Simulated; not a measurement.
# Timings for NaAl15N16: PBE, HSE06 and more

The system is a supercell of composition NaAl15N16 with a charge of −1 per cell. A run at the HSE06 level (32 atoms, 1×1×1 shifted k mesh) needed 33 s, on 8 threads of an Arm Neoverse V2, building on an earlier run.

Cell: 32 atoms, edges of 6.260, 6.260 and 10.035 Å, angles of 90°, 90° and 120°, 10.64 Å³ per atom. Single points with forces, computed with an electronic-structure code. Settings: a 1×1×1 shifted k mesh; spin-polarised; total moment held. Hardware for each run: 8 threads of an Arm Neoverse V2.
- PBE (plane waves to 550 eV with PAW (an earlier set)): 4.8 s; gap 0.43 eV, largest force 0.021 eV/Å, net moment 1.00 μB
- r²SCAN (plane waves to 500 eV with PAW (an earlier set)): 7.5 s; gap 0.75 eV, largest force 0.186 eV/Å, net moment 1.00 μB
- HSE06 (plane waves to 420 eV with PAW (an earlier set); started from an earlier run; also populations, field gradients and analysis of states): 33 s; gap 1.66 eV, largest force 0.321 eV/Å, net moment 1.00 μB

No ratio to PBE is drawn for r²SCAN or HSE06, since the runs differ in settings. At one k point in this cell, the results of HSE06 may be off.

The HSE06 run was launched with `dft run input.yaml --threads 8 --pin off --max-ram 19783MiB --backend cpu --events-out ev --progress --plain --runs-dir out`.

Each time is the wall time of a single run on a shared host, where other jobs can slow it. The program was a development build of December 2026, and later builds may differ in speed. With spin, its times can include a search for a lower state. Gaps lie between the cell's highest filled and lowest empty level on the k mesh. The 1×1×1 mesh is coarse, and a denser one would cost more. The results hold for the settings shown, and need not be converged.
